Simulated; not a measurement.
Timings for Cu2Sn2: PBE, CCSD(T) and more

Cu2Sn2 has 4 atoms, and is taken here with a charge of +1 and with spin multiplicity 2. A run at the CCSD(T)/def2-SVP level (114 basis functions) finished in 48 s, on 4 threads of an Arm Neoverse V1, building on an earlier run.

Neighbour distances: Sn–Sn 2.87 Å, Cu–Sn 2.62 Å, Cu–Cu 2.52 Å. Single points, computed with an electronic-structure code. Settings: unrestricted; no search from other starts. Each run used 4 threads of an Arm Neoverse V1.

Method     Basis                      Energy (hartree)  Correlation energy (hartree)  Wall time  Notes
PBE-D4     def2-TZVP (190 functions)  −3709.05465       –                             5.5 s      core potential; started from an earlier run
revPBE-D4  def2-TZVP (190 functions)  −3709.44065       –                             5.5 s      core potential; started from an earlier run
r²SCAN-D4  def2-TZVP (190 functions)  −3709.65673       –                             13 s       core potential; started from an earlier run; also forces
HF         STO-3G (90 functions)      −15167.45018      –                             32 s
LC-ωPBE    def2-TZVP (190 functions)  −3709.10323       –                             19 s       core potential; started from an earlier run
PBE0-D4    def2-TZVP (190 functions)  −3709.04048       –                             9.0 s      core potential; started from an earlier run
MP2        def2-TZVP (190 functions)  −3705.87017       −1.45350                      13 s       26 frozen orbitals; core potential; started from an earlier run
RPA@PBE    def2-TZVP (190 functions)  −3706.16030       −1.88739                      12 s       26 frozen orbitals; core potential; started from an earlier run
CCSD(T)    def2-SVP (114 functions)   −3704.74582       −0.79576                      48 s       26 frozen orbitals; core potential; started from an earlier run

No ratio to PBE-D4/def2-TZVP is drawn for the higher levels, because of different settings or a start from an earlier run. ⟨S²⟩ of the unrestricted determinant reaches 5.35, against 0.75 for a pure spin state. The T1 diagnostic reaches 0.053, so coupled cluster is less dependable here than usual.

The CCSD(T)/def2-SVP run was launched with:
    dft run in.yaml --threads 4 --pin off --events-out ev --progress --plain --max-ram 4787MiB

Each time is the wall time of a single run on a host shared with other jobs, which makes it rough. The program was a development build of December 2026, and later builds may differ in speed. The results hold for the settings shown, and need not be converged.
